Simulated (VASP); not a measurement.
# What PBE and r²SCAN cost for Nb5

The system is a slab of composition Nb5. A run at the r²SCAN level (5 atoms, 8×8×1 k mesh) took 8.9 min in VASP, with 1 MPI rank on an Intel Xeon (Emerald Rapids).

Cell: 5 atoms, edges of 4.674, 4.674 and 19.816 Å, angles of 90°, 90° and 120°. Single points with forces and stress, computed with VASP 6.6.1. Settings: an 8×8×1 k mesh; no spin polarisation.
- PBE (plane waves to 400 eV with PAW (Nb_sv)): 3.1 min with 1 MPI rank on an Intel Xeon; no gap, largest force 2.049 eV/Å
- r²SCAN (plane waves to 440 eV with PAW (Nb_sv)): 8.9 min with 1 MPI rank on an Intel Xeon (Emerald Rapids); no gap, largest force 2.222 eV/Å

No cost ratio is given, since the runs differ in hardware and settings. The forces show that the atoms are well away from equilibrium. The time of r²SCAN includes a first step with PBE, which took 2.6 min.

Each step of the r²SCAN run was launched with `mpirun -np 1 vasp_std > vasp.out`.

Each time is the wall time of a single run on a shared host, where other jobs can slow it. The results hold for the settings shown, and need not be converged.
